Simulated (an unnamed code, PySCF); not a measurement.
# Timings for C2H10OSi4: r²SCAN and more

C2H10OSi4 (SMILES C#C[SiH]([SiH3])O[SiH2][SiH3]) has 17 atoms, and is taken here as neutral and with spin multiplicity 1.

Neighbour distances include: Si–Si 2.30 Å, Si–O 1.62 to 1.63 Å, Si–C 1.86 Å, C–C 1.20 Å. Single points, run with the unnamed code. Each run used 2 threads of an Intel Xeon at 2.7 GHz.
- r²SCAN-D4 (def2-SVP, 164 functions; no search from other starts): 3.9 s; energy −1314.73554 hartree, HOMO–LUMO gap 5.38 eV
- HF (STO-3G, 61 functions): 0.67 s; energy −1296.87727 hartree

No ratio is drawn from the two times, since the runs differ in settings.

Neighbour distances include: Si–Si 2.30 Å, Si–O 1.62 to 1.63 Å, Si–C 1.86 Å, C–C 1.20 Å. NMR calculation with field gradients, computed with PySCF 2.14.0 (with in-house routines). Settings: pcSseg-1 (197 functions); density fitting; PBE0. Result: mean C shielding 87.8 ppm, mean H shielding 27.69 ppm, HOMO–LUMO gap 6.93 eV.

The r²SCAN-D4/def2-SVP run was launched with `dft run input.yaml --threads 2 --pin off --max-ram 5220MiB --events-out events.jsonl --progress --plain --runs-dir runs`.

Times are wall-clock times, each measured once on a host shared with other jobs, which makes it rough. The unnamed code was a development build of December 2026, and later builds may differ in speed. Unless noted, its times include a search for a lower state from other starts. The results hold for the settings shown, and need not be converged.
